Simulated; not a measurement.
# What PBE and PBE0 cost for Ga3H3S3Cl6

Ga3H3S3Cl6 has 15 atoms, and is taken here as neutral and with spin multiplicity 3, which need not be its ground state. A run at the PBE0-D4/def2-TZVP level (495 basis functions) took 24 s, on one NVIDIA H100 GPU and 2 threads of an AMD EPYC 7R13 (Zen 3). Every run below took under a minute.

Neighbour distances: Ga–Cl 2.15 to 2.17 Å, Ga–S 2.38 to 2.39 Å, S–H 1.36 Å. Single points, run with an electronic-structure code. Settings: def2-TZVP (495 functions); unrestricted; no search from other starts; density fitting. Hardware for each run: one NVIDIA H100 GPU and 2 threads of an AMD EPYC 7R13 (Zen 3).
- PBE-D4 (started from an earlier run): 13 s; energy −9730.14424 hartree
- r²SCAN-D4 (started from an earlier run): 17 s; energy −9732.34241 hartree
- PBE0-D4: 24 s; energy −9730.54869 hartree

No ratio to PBE-D4 is drawn for r²SCAN-D4 or PBE0-D4, because of different settings or a start from an earlier run.

The PBE0-D4 run was launched with `dft run in.yaml --threads 2 --pin off --events-out ev --progress --plain --max-ram 32768MiB --backend cuda --devices 0, --max-vram 18GiB`.

Times are wall-clock times, each measured once on a shared host, where other jobs can slow it. Other jobs may have used the GPU too. The program was a development build of December 2026, and later builds may differ in speed. The results hold for the settings shown, and need not be converged.
